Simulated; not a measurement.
GeF2: results and run times by method

GeF2 has 3 atoms, and is taken here as neutral and with spin multiplicity 5, which need not be its ground state. A run at the CCSD(T)/cc-pVDZ level (55 basis functions) needed 3.9 s, on 1 thread of an Arm Neoverse V2.

Neighbour distances: Ge–F 1.74 Å. Single points, run with an electronic-structure code. Settings: cc-pVDZ (55 functions). Each run used 1 thread of an Arm Neoverse V2.

Method   Energy (hartree)  Correlation energy (hartree)  Wall time  Notes
PBE      −2275.78762       –                             12 s       unrestricted
B97M-V   −2275.80949       –                             61 s       unrestricted
r²SCAN   −2276.19469       –                             49 s       unrestricted
HF       −2273.88107       –                             5.5 s      unrestricted
B3LYP    −2276.30993       –                             4.0 s      unrestricted
PBE0     −2275.82155       –                             4.2 s      unrestricted
ωB97M-V  −2276.09237       –                             18 s       unrestricted
B2PLYP   −2275.68871       –                             28 s       16 frozen orbitals; unrestricted
MP2      −2274.25496       −0.38107                      13 s       16 frozen orbitals; restricted open-shell; also forces
RPA@PBE  −2274.49542       −0.72546                      16 s       16 frozen orbitals; unrestricted
CCSD(T)  −2274.29671       −0.41564                      3.9 s      11 frozen orbitals; unrestricted; no search from other starts

No ratio to PBE is drawn for the higher levels, because of different settings or searches for a lower state.

The CCSD(T) run was launched with:
    dft run in.yaml --threads 1 --pin off --events-out ev --progress --plain --max-ram 2393MiB

Each time is the wall time of a single run on a shared host, where other jobs can slow it. The program was a development build of December 2026, and later builds may differ in speed. Unless noted, its times include a search for a lower state from other starts. The results hold for the settings shown, and need not be converged.
